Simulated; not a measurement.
# What LDA and CCSD(T) cost for C2H4O2Si

C2H4O2Si (SMILES O=C1C[SiH]1O) has 9 atoms, and is taken here as neutral and with spin multiplicity 1. A run at the CCSD(T)/def2-TZVPP level (222 basis functions) took 2.3 min, on 2 threads of an Arm Neoverse V1.

Neighbour distances include: Si–O 1.63 Å, Si–C 1.86 to 1.90 Å, C–O 1.20 Å, C–C 1.50 Å. Single points, run with an electronic-structure code. Each one ran with 2 threads of an Arm Neoverse V1.

| Method | Basis | Energy (hartree) | Correlation energy (hartree) | HOMO–LUMO gap (eV) | Dipole (D) | Wall time | Notes |
| --- | --- | --- | --- | --- | --- | --- | --- |
| LDA | def2-TZVPP (222 functions) | −515.69737 | – | 2.41 | – | 1.8 s |  |
| revPBE-D4 | def2-TZVPP (222 functions) | −518.53761 | – | 2.51 | – | 2.9 s |  |
| B97M-V | def2-TZVPP (222 functions) | −518.52714 | – | 3.08 | – | 13 s |  |
| r²SCAN-D4 | def2-TZVPP (222 functions) | −518.50108 | – | 2.89 | 2.30 | 7.0 s | also forces |
| HSE06-D4 | def2-TZVPP (222 functions) | −518.25401 | – | 4.05 | – | 4.2 s |  |
| LC-ωPBE | def2-TZVPP (222 functions) | −518.40245 | – | 9.82 | – | 3.6 s |  |
| PBE0-D4 | def2-TZVPP (222 functions) | −518.27174 | – | 4.83 | – | 3.8 s |  |
| B2PLYP | def2-TZVPP (222 functions) | −518.35729 | – | – | – | 8.0 s | 9 frozen orbitals |
| MP2 | def2-QZVPP (418 functions) | −517.79125 | −0.97276 | – | – | 28 s | 9 frozen orbitals |
| RPA@PBE | def2-TZVPP (222 functions) | −518.16801 | −1.43469 | – | – | 7.5 s | 9 frozen orbitals |
| CCSD(T) | def2-TZVPP (222 functions) | −517.76606 | −0.96731 | – | – | 2.3 min | 9 frozen orbitals |

At the same numerical settings on the same kind of machine, B2PLYP/def2-TZVPP took about 4.6 times as long as LDA/def2-TZVPP, RPA@PBE/def2-TZVPP about 4.3 times and CCSD(T)/def2-TZVPP about 79 times. No ratio to LDA/def2-TZVPP is drawn for r²SCAN-D4/def2-TZVPP or MP2/def2-QZVPP, since the runs differ in settings.

The CCSD(T)/def2-TZVPP run was launched with `dft run in.yaml --threads 2 --pin off --events-out ev --progress --plain --max-ram 4352MiB`.

Times are wall-clock times, each measured once on a shared host, where other jobs can slow it. The times of the program are those of a development build of December 2026. Unless noted, its times include a search for a lower state from other starts. Results belong to these settings; their convergence is not shown here.
